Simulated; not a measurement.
What MP2 and CCSD(T) cost for C2H8NO2Y

C2H8NO2Y has 14 atoms, and is taken here as neutral and with spin multiplicity 1. A run at the CCSD(T)/def2-SVP level (141 basis functions) needed 64 s, on 2 threads of an Arm Neoverse V2.

Neighbour distances include: Y–O 2.03 to 2.13 Å, Y–N 2.34 Å, Y–C 2.38 Å, N–O 1.40 Å. Single points, run with an electronic-structure code. Settings: core potential. Each run used 2 threads of an Arm Neoverse V2.

Method   Basis                       Energy (hartree)  Correlation energy (hartree)  Wall time  Notes
MP2      def2-TZVPP (323 functions)  −323.94810        −1.31478                      11 s       5 frozen orbitals
CCSD(T)  def2-SVP (141 functions)    −323.38968        −1.10337                      64 s       5 frozen orbitals

No cost ratio is given, since the runs differ in settings.

The CCSD(T)/def2-SVP run was launched with:
    dft run input.yaml --threads 2 --pin off --max-ram 6090MiB --events-out events.jsonl --progress --plain --runs-dir runs

Times are wall-clock times, each measured once on a host shared with other jobs, which makes it rough. The program was a development build of December 2026, and later builds may differ in speed. Unless noted, its times include a search for a lower state from other starts. The results hold for the settings shown, and need not be converged.
